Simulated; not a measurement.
# How long does CCSD(T) take for CH4AlGa?

CH4AlGa (SMILES [CH2]1[AlH][GaH]1) has 7 atoms, and is taken here as neutral and with spin multiplicity 1. A run at the CCSD(T)/def2-TZVPP level (177 basis functions) took 43 s, on 2 threads of an Arm Neoverse V1.

Neighbour distances include: Ga–Al 2.39 Å, Ga–C 2.09 Å, Al–C 1.91 Å, Ga–H 1.57 Å. Single points, computed with an electronic-structure code. Each one ran with 2 threads of an Arm Neoverse V1.

| Method | Basis | Energy (hartree) | Correlation energy (hartree) | HOMO–LUMO gap (eV) | Dipole (D) | Wall time | Notes |
| --- | --- | --- | --- | --- | --- | --- | --- |
| BLYP-D4 | def2-TZVPP (177 functions) | −2207.80512 | – | 1.99 | – | 2.2 s |  |
| revPBE-D4 | def2-TZVPP (177 functions) | −2207.55565 | – | 2.04 | – | 2.3 s |  |
| B97M-V | def2-TZVPP (177 functions) | −2207.32367 | – | 2.27 | – | 9.0 s |  |
| r²SCAN-D4 | def2-TZVPP (177 functions) | −2207.68138 | – | 2.33 | 0.24 | 5.5 s | also forces |
| HSE06-D4 | def2-TZVPP (177 functions) | −2207.31918 | – | 2.87 | – | 3.5 s |  |
| PBE0-D4 | def2-TZVPP (177 functions) | −2207.32853 | – | 3.62 | – | 3.0 s |  |
| ωB97X-V | def2-TZVPP (177 functions) | −2207.50905 | – | 7.58 | – | 9.0 s |  |
| PBE-QIDH | def2-TZVPP (177 functions) | −2206.88807 | – | – | – | 6.0 s | 15 frozen orbitals |
| MP2 | def2-QZVPP (336 functions) | −2206.09229 | −0.74150 | – | – | 19 s | 15 frozen orbitals |
| RPA@PBE | def2-TZVPP (177 functions) | −2206.05669 | −0.80867 | – | – | 4.9 s | 15 frozen orbitals |
| CCSD(T) | def2-TZVPP (177 functions) | −2205.82564 | −0.52366 | – | – | 43 s | 15 frozen orbitals |

At the same numerical settings on the same kind of machine, PBE-QIDH/def2-TZVPP took about 2.7 times as long as BLYP-D4/def2-TZVPP, RPA@PBE/def2-TZVPP about 2.2 times and CCSD(T)/def2-TZVPP about 19 times. No ratio to BLYP-D4/def2-TZVPP is drawn for r²SCAN-D4/def2-TZVPP or MP2/def2-QZVPP, since the runs differ in settings.

The CCSD(T)/def2-TZVPP run was launched with `dft run in.yaml --threads 2 --pin off --events-out ev --progress --plain --max-ram 4352MiB`.

Times are wall-clock times, each measured once on a host shared with other jobs, which makes it rough. The program was a development build of December 2026, and later builds may differ in speed. Unless noted, its times include a search for a lower state from other starts. Results belong to these settings; their convergence is not shown here.
